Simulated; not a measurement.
Timings for C2H5BN2: r²SCAN50 and LC-ωPBE

C2H5BN2 has 10 atoms, and is taken here with a charge of −1 and with spin multiplicity 2. A run at the LC-ωPBE/cc-pVTZ-DK level (220 basis functions) needed 18 s, on 2 threads of an Intel Xeon at 2.5 GHz. Every run below took under a minute.

Neighbour distances include: C–N 1.30 to 1.47 Å, B–N 1.44 Å, B–C 1.45 to 1.55 Å, N–H 1.01 Å. Single point, computed with an electronic-structure code. Settings: cc-pVTZ-DK (220 functions); unrestricted. LC-ωPBE took 18 s on 2 threads of an Intel Xeon at 2.5 GHz. Result: energy −213.50269 hartree.

Another geometry was used too. Neighbour distances include: C–N 1.22 to 1.59 Å, B–N 1.45 Å, B–C 1.21 to 1.63 Å, N–H 0.95 to 0.97 Å. The geometry need not be a minimum. Single point, run with an electronic-structure code. Settings: def2-mTZVPP (130 functions); unrestricted. r²SCAN50-D3(BJ) took 12 s on 2 threads of an Intel Xeon at 2.5 GHz. Result: energy −213.27328 hartree.

The LC-ωPBE/cc-pVTZ-DK run was launched with:
    dft run in.yaml --threads 2 --pin off --events-out ev --progress --plain --max-ram 4352MiB

Each time is the wall time of a single run on a host shared with other jobs, which makes it rough. The times of the program are those of a development build of December 2026. Unless noted, its times include a search for a lower state from other starts. Results belong to these settings; their convergence is not shown here.
